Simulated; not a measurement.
Timings for CH3BF: HF and r²SCAN

CH3BF (SMILES [BH3-][C]F) has 6 atoms, and is taken here with a charge of −1 and with spin multiplicity 3, which need not be its ground state. A run at the r²SCAN-D4/def2-SVPD level (87 basis functions) took 1.4 s, on 2 threads of an Arm Neoverse V2. Every run below took under ten seconds.

Neighbour distances: C–F 1.41 Å, B–C 1.60 Å, B–H 1.22 to 1.23 Å. Single points, computed with an electronic-structure code. Settings: unrestricted. Each one ran with 2 threads of an Arm Neoverse V2.

Method     Basis                     Energy (hartree)  Wall time  Notes
r²SCAN-D4  def2-SVPD (87 functions)  −164.29994        1.4 s      no search from other starts
HF         STO-3G (18 functions)     −161.34708        0.06 s

No cost ratio is given, since the runs differ in settings.

The r²SCAN-D4/def2-SVPD run was launched with:
    dft run input.yaml --threads 2 --pin off --max-ram 4350MiB --events-out events.jsonl --progress --plain --runs-dir runs

Times are wall-clock times, each measured once on a shared host, where other jobs can slow it. The program was a development build of December 2026, and later builds may differ in speed. Unless noted, its times include a search for a lower state from other starts. The results hold for the settings shown, and need not be converged.
